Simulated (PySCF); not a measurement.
# The cost of calculations on C4H10OSi3

C4H10OSi3 (SMILES [SiH3][SiH]([SiH3])c1ccco1) has 18 atoms, and is taken here as neutral and with spin multiplicity 1. An NMR calculation at the PBE0/pcSseg-1 level (207 basis functions) finished in 68 s in PySCF, on 1 thread of an Arm Neoverse N1. Every run below took under five minutes.

Neighbour distances include: Si–Si 2.35 Å, Si–C 1.87 Å, C–O 1.34 to 1.36 Å, C–C 1.36 to 1.43 Å. NMR calculations, run with PySCF 2.14.0 (with in-house routines). Settings: pcSseg-1 (207 functions); density fitting. Each run used 1 thread of an Arm Neoverse N1.

| Method | Mean C shielding (ppm) | Mean H shielding (ppm) | HOMO–LUMO gap (eV) | Wall time | Notes |
| --- | --- | --- | --- | --- | --- |
| PBE0 | 46.6 | 26.50 | 6.19 | 68 s | also field gradients |
| mPW1PW91 | 45.5 | 26.58 | 6.20 | 63 s |  |

No cost ratio is given, since the runs differ in settings.

Each time is the wall time of a single run on a host shared with other jobs, which makes it rough. Results belong to these settings; their convergence is not shown here.
